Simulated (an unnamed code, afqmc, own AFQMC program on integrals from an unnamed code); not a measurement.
What PBE and CCSDT(Q) cost for AlN

AlN has 2 atoms, and is taken here as neutral and with spin multiplicity 5, which need not be its ground state. A run at the CCSDT(Q)/cc-pVTZ level (64 basis functions) finished in 42 s in the unnamed code, on 1 thread of an Arm Neoverse V2.

Neighbour distances: Al–N 1.79 Å. Single points, computed with the unnamed code.

Method           Basis                        Energy (hartree)  Correlation energy (hartree)  Wall time  Hardware                                             Notes
LDA              cc-pVTZ (64 functions)       −295.45345        –                             0.60 s     1 thread, Arm Neoverse V2                            unrestricted
PBE              cc-pVTZ (64 functions)       −296.76704        –                             1.1 s      1 thread, Arm Neoverse V2                            unrestricted
r²SCAN           cc-pVTZ (64 functions)       −296.91680        –                             2.8 s      1 thread, Arm Neoverse V2                            unrestricted
HF               cc-pVTZ (64 functions)       −296.24748        –                             0.78 s     1 thread, Arm Neoverse V2                            unrestricted
B3LYP            cc-pVTZ (64 functions)       −296.98753        –                             1.2 s      1 thread, Arm Neoverse V2                            unrestricted
PBE0             cc-pVTZ (64 functions)       −296.79487        –                             1.3 s      1 thread, Arm Neoverse V2                            unrestricted
ωB97M-V          cc-pVTZ (64 functions)       −296.93093        –                             3.5 s      1 thread, Arm Neoverse V2                            unrestricted
B2PLYP           cc-pVTZ (64 functions)       −296.81137        –                             1.7 s      1 thread, Arm Neoverse V2                            6 frozen orbitals; unrestricted
MP2              6-31G (22 functions)         −296.23765        −0.07181                      0.48 s     1 thread, Intel Xeon Platinum 8259CL (Cascade Lake)  no frozen orbitals; restricted open-shell
RPA@PBE          cc-pVTZ (64 functions)       −296.55286        −0.32783                      2.1 s      1 thread, Arm Neoverse V2                            6 frozen orbitals; unrestricted
SC-NEVPT2(4,10)  6-31G* (34 functions)        −296.32181        –                             5.5 s      1 thread, Arm Neoverse V2                            frozen core; restricted open-shell
CCSD(T)          cc-pVTZ (64 functions)       −296.42998        −0.18249                      4.6 s      1 thread, Arm Neoverse V2                            6 frozen orbitals; unrestricted
CCSD(T)          def2-QZVPPD (139 functions)  −296.45034        −0.19351                      14 s       1 × NVIDIA H100 + 1 thread, AMD EPYC 7R13 (Zen 3)    6 frozen orbitals; unrestricted
CCSDT(Q)         cc-pVTZ (64 functions)       −296.43146        −0.18397                      42 s       1 thread, Arm Neoverse V2                            6 frozen orbitals; unrestricted
CCSDTQ           cc-pVDZ (32 functions)       −296.36652        −0.14730                      11 s       1 × NVIDIA H100 + 2 threads, AMD EPYC 7R13 (Zen 3)   6 frozen orbitals; unrestricted
full CI          6-31G (22 functions)         −296.25341        –                             4.1 s      1 thread, Arm Neoverse V2                            6 frozen orbitals; restricted open-shell

No ratio to PBE/cc-pVTZ is drawn for the higher levels, because of different hardware or settings or searches for a lower state. CCSDT(Q)/cc-pVTZ lies 1.48 millihartree below CCSD(T)/cc-pVTZ.

The geometry is the same as above. Single point, computed with afqmc (an in-house AFQMC program). Settings: aug-cc-pVDZ (50 functions); unrestricted; 8 correlated electrons; integrals made beforehand. AFQMC/CISD (phaseless, with the CISD trial state; statistical error 0.33 millihartree) result: energy −296.38261 hartree.

The CCSDT(Q)/cc-pVTZ run was launched with:
    dft run in.yaml --threads 1 --pin off --events-out ev --progress --plain --max-ram 2393MiB

Times are wall-clock times, each measured once on a host shared with other jobs, which makes it rough. Other jobs may have used the GPU too. The times of the unnamed code are those of a development build of December 2026. Unless noted, its times include a search for a lower state from other starts. Results belong to these settings; their convergence is not shown here.
